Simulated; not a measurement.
# How long does B2PLYP take for C6H2F3?

C6H2F3 has 11 atoms, and is taken here with a charge of −1 and with spin multiplicity 1. A run at the B2PLYP/def2-TZVPPD level took 4.7 s, on 8 threads of an AMD EPYC 9R45 (Zen 5).

Neighbour distances: C–F 1.36 to 1.39 Å, C–C 1.37 to 1.39 Å, C–H 1.08 to 1.09 Å. Single points, run with an electronic-structure code. Settings: def2-TZVPPD. Each one ran with 8 threads of an AMD EPYC 9R45 (Zen 5).

| Method | Energy (hartree) | Wall time | Notes |
| --- | --- | --- | --- |
| LDA | −525.60871 | 0.83 s |  |
| PBE-D4 | −529.02595 | 1.2 s |  |
| r²SCAN-D4 | −529.32734 | 2.0 s |  |
| B3LYP-D4 | −529.59570 | 1.7 s |  |
| PBE0-D4 | −529.02641 | 1.7 s |  |
| ωB97M-V | −529.43122 | 4.2 s |  |
| B2PLYP | −529.22105 | 4.7 s | 9 frozen orbitals |

With matching settings and hardware, r²SCAN-D4 took about 1.6 times as long as PBE-D4, ωB97M-V about 3.5 times and B2PLYP about 3.8 times.

The B2PLYP run was launched with `dft run input.yaml --threads 8 --pin off --max-ram 22528MiB --backend cpu --events-out ev --progress --plain --runs-dir out`.

Times are wall-clock times, each measured once on a host shared with other jobs, which makes it rough. The times of the program are those of a development build of December 2026. Unless noted, its times include a search for a lower state from other starts. Results belong to these settings; their convergence is not shown here.
